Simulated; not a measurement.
# Timings for SrZrO2: PBE and r²SCAN

The system is a crystal of composition SrZrO2. A run at the r²SCAN level (8 atoms, 12×12×4 k mesh) needed 65 s, on 1 thread of an Intel Xeon at 2.5 GHz (Skylake/Cascade Lake). Every run below took under five minutes.

Cell: 8 atoms, space group P6_3/mmc, edges of 3.301, 3.301 and 11.880 Å, angles of 90°, 90° and 120°, 14.01 Å³ per atom. Single points with forces and stress, run with an electronic-structure code. Settings: a 12×12×4 k mesh; no spin polarisation. Each run used 1 thread of an Intel Xeon at 2.5 GHz (Skylake/Cascade Lake).

| Method | Basis | Gap (eV) | Pressure (GPa) | Largest force (eV/Å) | Wall time | Notes |
| --- | --- | --- | --- | --- | --- | --- |
| PBE | PAW, 420 eV | none | 0.0 | 0.000 | 3.3 min | also bands on a path, DOS, Bader charges, populations and fields on a grid |
| r²SCAN | PAW, 500 eV | none | −2.1 | 0.175 | 65 s |  |

No ratio is drawn from the two times, since the runs differ in settings.

The r²SCAN run was launched with `dft run input.yaml --threads 1 --pin off --max-ram 2560MiB --backend cpu --events-out ev --progress --plain --runs-dir out`.

Times are wall-clock times, each measured once on a shared host, where other jobs can slow it. The program was a development build of December 2026, and later builds may differ in speed. Results belong to these settings; their convergence is not shown here.
